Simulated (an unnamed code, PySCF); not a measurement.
C8H7F: results and run times by method

C8H7F (SMILES C=Cc1ccccc1F) has 16 atoms, and is taken here as neutral and with spin multiplicity 1. A run at the CCSD(T)/def2-SVP level (161 basis functions) finished in 42 s in the unnamed code, on 2 threads of an Intel Xeon 6975P-C (Granite Rapids).

Neighbour distances: C–F 1.35 Å, C–C 1.34 to 1.47 Å, C–H 1.09 Å. Single points, run with the unnamed code. Each run used 2 threads of an Intel Xeon 6975P-C (Granite Rapids).

Method   Basis                       Energy (hartree)  Correlation energy (hartree)  Wall time  Notes
MP2      def2-TZVPP (377 functions)  −408.09350        −1.50553                      21 s       9 frozen orbitals
CCSD(T)  def2-SVP (161 functions)    −407.45603        −1.32584                      42 s       9 frozen orbitals

No ratio is drawn from the two times, since the runs differ in settings.

Another geometry was used too. Neighbour distances: C–F 1.35 Å, C–C 1.33 to 1.46 Å, C–H 1.07 to 1.08 Å. NMR calculation, run with PySCF 2.14.0 (with in-house routines). Settings: pcSseg-1 (188 functions); density fitting; PBE0. Result: mean C shielding 49.9 ppm, mean H shielding 24.73 ppm, HOMO–LUMO gap 5.64 eV.

Another geometry was used too. Neighbour distances: C–F 1.35 Å, C–C 1.33 to 1.46 Å, C–H 1.08 Å. Single point, run with the unnamed code. Settings: def2-SVP (161 functions); no search from other starts. r²SCAN-D4 took 2.5 s on 2 threads of an Intel Xeon 6975P-C (Granite Rapids). Result: energy −408.35845 hartree, HOMO–LUMO gap 3.97 eV.

The CCSD(T)/def2-SVP run was launched with:
    dft run input.yaml --threads 2 --pin off --max-ram 5220MiB --events-out events.jsonl --progress --plain --runs-dir runs

Each time is the wall time of a single run on a shared host, where other jobs can slow it. The times of the unnamed code are those of a development build of December 2026. Unless noted, its times include a search for a lower state from other starts. Results belong to these settings; their convergence is not shown here.
